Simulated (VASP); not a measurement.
# Timings for PbSi31: LDA and HSE06

The system is a supercell of composition PbSi31. A run at the HSE06 level (32 atoms, 2×2×2 k mesh) needed 12 min in VASP, on one NVIDIA H100 GPU and 1 MPI rank on an AMD EPYC 7R13 (Zen 3).

Cell: 32 atoms, edges of 9.400 Å, angles of 109.5°, 19.98 Å³ per atom. Single points with forces and stress, computed with VASP 6.6.1. Settings: plane waves to 520 eV with PAW (Pb_d, Si); a 2×2×2 k mesh; no spin polarisation. Each one ran with one NVIDIA H100 GPU and 1 MPI rank on an AMD EPYC 7R13 (Zen 3).

| Method | Gap (eV) | Pressure (GPa) | Largest force (eV/Å) | Wall time | Notes |
| --- | --- | --- | --- | --- | --- |
| LDA | 0.27 | 0.8 | 0.004 | 54 s |  |
| HSE06 | 0.91 | 2.6 | 0.050 | 12 min | PRECFOCK = Fast |

No cost ratio is given, because of a GPU on a shared host. From LDA to HSE06 the gap goes from 0.27 to 0.91 eV. The time of HSE06 includes a first step with PBE, which took 46 s.

Each step of the HSE06 run was launched with `mpirun -np 1 vasp_std > vasp.out`.

Times are wall-clock times, each measured once on a shared host, where other jobs can slow it. Other jobs may have used the GPU too. Gaps lie between the cell's highest filled and lowest empty level on the k mesh. The results hold for the settings shown, and need not be converged.
